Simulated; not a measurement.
# SnSi2H2F: results and run times by method

SnSi2H2F (SMILES F[SiH]=[Sn]=[SiH+]) has 6 atoms, and is taken here with a charge of +1 and with spin multiplicity 1. A run at the r²SCAN-D4/def2-SVP level (86 basis functions) finished in 5.1 s, on 1 thread of an AMD EPYC (Zen 3).

Neighbour distances: Sn–Si 2.69 to 2.70 Å, Si–F 1.62 Å, Si–H 1.47 to 1.51 Å. Single points, computed with an electronic-structure code. Each one ran with 1 thread of an AMD EPYC (Zen 3).

| Method | Basis | Energy (hartree) | HOMO–LUMO gap (eV) | Wall time | Notes |
| --- | --- | --- | --- | --- | --- |
| r²SCAN-D4 | def2-SVP (86 functions) | −893.71270 | 0.45 | 5.1 s | no search from other starts; core potential |
| HF | STO-3G (52 functions) | −6633.44094 | – | 4.2 s |  |

No cost ratio is given, since the runs differ in settings.

The r²SCAN-D4/def2-SVP run was launched with `dft run input.yaml --threads 1 --pin off --max-ram 2610MiB --events-out events.jsonl --progress --plain --runs-dir runs`.

Times are wall-clock times, each measured once on a shared host, where other jobs can slow it. The program was a development build of December 2026, and later builds may differ in speed. Unless noted, its times include a search for a lower state from other starts. Results belong to these settings; their convergence is not shown here.
